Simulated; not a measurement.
# The cost of calculations on C3H7ClSi2

C3H7ClSi2 (SMILES C[SiH](Cl)C#C[SiH3]) has 13 atoms, and is taken here as neutral and with spin multiplicity 1. A run at the CCSD(T)/def2-SVP level (131 basis functions) finished in 14 s, on 4 threads of an Arm Neoverse V1. Every run below took under a minute.

Neighbour distances include: Si–Cl 2.08 Å, Si–C 1.83 to 1.87 Å, C–C 1.22 Å, Si–H 1.48 to 1.49 Å. Single points, computed with an electronic-structure code. Hardware for each run: 4 threads of an Arm Neoverse V1.

| Method | Basis | Energy (hartree) | Correlation energy (hartree) | Wall time | Notes |
| --- | --- | --- | --- | --- | --- |
| MP2 | def2-TZVPP (317 functions) | −1156.06273 | −0.90618 | 8.4 s | 18 frozen orbitals |
| CCSD(T) | def2-SVP (131 functions) | −1155.46912 | −0.81033 | 14 s | 18 frozen orbitals |

No ratio is drawn from the two times, since the runs differ in settings.

Another geometry was used too. Neighbour distances include: Si–Cl 2.03 Å, Si–C 1.85 to 1.90 Å, C–C 1.21 Å, Si–H 1.46 to 1.47 Å. Single point, run with an electronic-structure code. Settings: def2-SVP (131 functions); no search from other starts. r²SCAN-D4 took 1.9 s on 4 threads of an Arm Neoverse V1. Result: energy −1157.15718 hartree.

The CCSD(T)/def2-SVP run was launched with `dft run input.yaml --threads 4 --pin off --max-ram 7830MiB --events-out events.jsonl --progress --plain --runs-dir runs`.

Times are wall-clock times, each measured once on a host shared with other jobs, which makes it rough. The times of the program are those of a development build of December 2026. Unless noted, its times include a search for a lower state from other starts. The results hold for the settings shown, and need not be converged.
